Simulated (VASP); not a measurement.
# Be13Hf at 3 levels of theory: results, times and hardware

The system is a periodic cell of composition Be13Hf. A run at the r²SCAN level (28 atoms, 6×6×6 k mesh) needed 19 min in VASP, with 1 MPI rank on an Intel Xeon 6975P-C (Granite Rapids).

Cell: 28 atoms, space group Fm-3c, edges of 7.044 Å, angles of 60°, 8.82 Å³ per atom. Single points with forces, stress and field gradients, computed with VASP 6.6.1. Settings: plane waves to 520 eV with PAW (Be, Hf_pv); a 6×6×6 k mesh; no spin polarisation. Each run used 1 MPI rank on an Intel Xeon 6975P-C (Granite Rapids).

| Method | Gap (eV) | Pressure (GPa) | Largest force (eV/Å) | Wall time |
| --- | --- | --- | --- | --- |
| LDA | none | −6.0 | 0.097 | 12 min |
| PBE | none | −0.1 | 0.054 | 17 min |
| r²SCAN | none | −0.4 | 0.035 | 19 min |

No ratio to PBE is drawn for r²SCAN, since the runs differ in settings. The time of r²SCAN includes a first step with PBE, which took 5.3 min.

Each step of the r²SCAN run was launched with `mpirun -np 1 vasp_std > vasp.out`.

Times are wall-clock times, each measured once on a shared host, where other jobs can slow it. Results belong to these settings; their convergence is not shown here.
